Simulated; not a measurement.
# What PBE and r²SCAN cost for OsS2

The system is a crystal of composition OsS2. A relaxation of cell and atoms at the r²SCAN level (12 atoms, 8×8×8 k mesh) needed 4.9 min, on 1 thread of an Arm Neoverse V1. Every run below took under ten minutes.

Starting cell: 12 atoms, space group Pa-3, edges of 5.640 Å, angles of 90°, 14.95 Å³ per atom. Relaxations of cell and atoms, computed with an electronic-structure code. Settings: an 8×8×8 k mesh; no spin polarisation. Hardware for each run: 1 thread of an Arm Neoverse V1.

| Method | Basis | Relaxed volume (Å³/atom) | Gap (eV) | Wall time |
| --- | --- | --- | --- | --- |
| PBE-D3(BJ) | PAW, 420 eV | 14.74 | none | 2.5 min |
| r²SCAN | PAW, 500 eV | 14.94 | 0.17 | 4.9 min |

No ratio is drawn from the two times, since the runs differ in settings.

The r²SCAN run was launched with `dft run input.yaml --threads 1 --pin off --max-ram 2560MiB --backend cpu --events-out ev --progress --plain --runs-dir out`.

Each time is the wall time of a single run on a host shared with other jobs, which makes it rough. The program was a development build of December 2026, and later builds may differ in speed. Gaps are read on the k mesh, which can miss the band edges. The results hold for the settings shown, and need not be converged.
